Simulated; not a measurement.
# CuOF: results and run times by method

CuOF has 3 atoms, and is taken here as neutral and with spin multiplicity 5, which need not be its ground state. A run at the CCSDT(Q)/def2-SVP level (59 basis functions) took 68 s, on one NVIDIA H100 GPU and 2 threads of an AMD EPYC 7R13 (Zen 3). Every run below took under five minutes.

Neighbour distances: Cu–F 1.72 Å, Cu–O 1.68 Å. Single points, computed with an electronic-structure code. Settings: def2-SVP (59 functions); unrestricted.

| Method | Energy (hartree) | Correlation energy (hartree) | Dipole (D) | Wall time | Hardware | Notes |
| --- | --- | --- | --- | --- | --- | --- |
| PBE | −1814.51816 | – | – | 11 s | 1 thread, AMD EPYC 7R13 (Zen 3) |  |
| B97M-V | −1814.52067 | – | – | 51 s | 1 thread, AMD EPYC 7R13 (Zen 3) |  |
| r²SCAN | −1814.84080 | – | 1.92 | 18 s | 1 thread, AMD EPYC 7R13 (Zen 3) | also forces |
| HF | −1812.65430 | – | – | 3.1 s | 1 thread, AMD EPYC 7R13 (Zen 3) |  |
| B3LYP | −1814.95487 | – | – | 4.1 s | 1 thread, AMD EPYC 7R13 (Zen 3) |  |
| PBE0 | −1814.48815 | – | 2.81 | 6.0 s | 1 thread, AMD EPYC 7R13 (Zen 3) | also forces |
| ωB97M-V | −1814.75281 | – | 3.18 | 18 s | 1 thread, AMD EPYC 7R13 (Zen 3) | also forces |
| B2PLYP | −1814.41645 | – | – | 7.5 s | 1 thread, AMD EPYC 7R13 (Zen 3) | 11 frozen orbitals |
| RPA@PBE | −1813.45180 | −1.04099 | – | 15 s | 1 thread, AMD EPYC 7R13 (Zen 3) | 11 frozen orbitals |
| CCSD(T) | −1813.21458 | −0.56028 | – | 61 s | 1 thread, AMD EPYC 7R13 (Zen 3) | 11 frozen orbitals; also forces |
| CCSDT(Q) | −1813.22350 | −0.56918 | – | 68 s | 1 × NVIDIA H100 + 2 threads, AMD EPYC 7R13 (Zen 3) | 11 frozen orbitals |

No ratio to PBE is drawn for the higher levels, because of different hardware or settings or searches for a lower state. The T1 diagnostic reaches 0.068, so coupled cluster is less dependable here than usual.

The CCSDT(Q) run was launched with `dft run in.yaml --threads 2 --pin off --events-out ev --progress --plain --max-ram 23808MiB --backend cuda --devices 0, --max-vram 18GiB`.

Each time is the wall time of a single run on a host shared with other jobs, which makes it rough. Other jobs may have used the GPU too. The times of the program are those of a development build of December 2026. Unless noted, its times include a search for a lower state from other starts. The results hold for the settings shown, and need not be converged.
